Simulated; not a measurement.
# How long does PBE0 take for CH3ClO2W?

CH3ClO2W has 8 atoms, and is taken here with a charge of −1 and with spin multiplicity 2. A run at the PBE0/def2-TZVPD level (233 basis functions) finished in 6.0 s, on 2 threads of an Intel Xeon 6975P-C (Granite Rapids).

Neighbour distances: W–Cl 2.27 Å, W–O 1.70 Å, W–C 2.10 Å, C–H 1.09 Å. Single point with forces, run with an electronic-structure code. Settings: x2c-TZVPPall (274 functions); unrestricted. ωB97 took 75 s on 4 threads of an Arm Neoverse N1. Result: energy −16799.96143 hartree.

Another geometry was used too. Neighbour distances: W–Cl 2.29 Å, W–O 1.70 Å, W–C 2.09 Å, C–H 1.10 Å. Single point, run with an electronic-structure code. Settings: def2-TZVPD (233 functions); unrestricted; no search from other starts; core potential. PBE0 took 6.0 s on 2 threads of an Intel Xeon 6975P-C (Granite Rapids). Result: energy −717.59564 hartree.

The PBE0/def2-TZVPD run was launched with `dft run input.yaml --threads 2 --pin off --max-ram 5220MiB --events-out events.jsonl --progress --plain --runs-dir runs`.

Each time is the wall time of a single run on a shared host, where other jobs can slow it. The times of the program are those of a development build of December 2026. Unless noted, its times include a search for a lower state from other starts. The results hold for the settings shown, and need not be converged.
